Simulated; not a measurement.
# The cost of calculations on C2H8BNO

C2H8BNO has 13 atoms, and is taken here as neutral and with spin multiplicity 1. A run at the CCSD(T)/def2-TZVPP level (267 basis functions) finished in 1.9 min, on 8 threads of an Arm Neoverse V1. Every run below took under five minutes.

Neighbour distances include: C–O 1.43 Å, B–O 1.65 Å, B–N 1.32 Å, B–C 1.56 Å. The geometry need not be a minimum. Single points, run with an electronic-structure code. Each one ran with 8 threads of an Arm Neoverse V1.

| Method | Basis | Energy (hartree) | Correlation energy (hartree) | HOMO–LUMO gap (eV) | Wall time | Notes |
| --- | --- | --- | --- | --- | --- | --- |
| BLYP-D4 | def2-TZVPP (267 functions) | −235.87918 | – | – | 1.1 s |  |
| PBE-D4 | def2-TZVPP (267 functions) | −235.65618 | – | – | 1.2 s |  |
| B97M-V | def2-TZVPP (267 functions) | −235.93142 | – | – | 4.7 s |  |
| r²SCAN-D4 | def2-TZVPP (267 functions) | −235.81701 | – | – | 2.4 s |  |
| HF | STO-3G (33 functions) | −231.40486 | – | – | 0.10 s |  |
| B3LYP-D4 | def2-TZVPP (267 functions) | −235.97873 | – | – | 1.4 s |  |
| PBE0-D4 | def2-TZVPP (267 functions) | −235.67623 | – | 7.39 | 1.6 s |  |
| ωB97M-V | def2-TZVPP (267 functions) | −235.84564 | – | – | 4.1 s |  |
| PBE-QIDH | def2-TZVPP (267 functions) | −235.63715 | – | – | 3.0 s | 5 frozen orbitals |
| MP2 | def2-QZVPP (525 functions) | −235.47094 | −0.98055 | – | 20 s | 5 frozen orbitals |
| RPA@PBE | def2-TZVPP (267 functions) | −235.92109 | −1.49393 | – | 3.7 s | 5 frozen orbitals |
| CCSD(T) | def2-TZVPP (267 functions) | −235.47283 | −0.99374 | – | 1.9 min | 5 frozen orbitals |

On like hardware and at like settings, PBE-QIDH/def2-TZVPP took about 2.5 times as long as PBE-D4/def2-TZVPP, RPA@PBE/def2-TZVPP about 3.1 times and CCSD(T)/def2-TZVPP about 93 times. No ratio to PBE-D4/def2-TZVPP is drawn for MP2/def2-QZVPP, since the runs differ in settings.

The CCSD(T)/def2-TZVPP run was launched with `dft run in.yaml --threads 8 --pin off --events-out ev --progress --plain --max-ram 19148MiB`.

Times are wall-clock times, each measured once on a shared host, where other jobs can slow it. The times of the program are those of a development build of December 2026. Unless noted, its times include a search for a lower state from other starts. The results hold for the settings shown, and need not be converged.
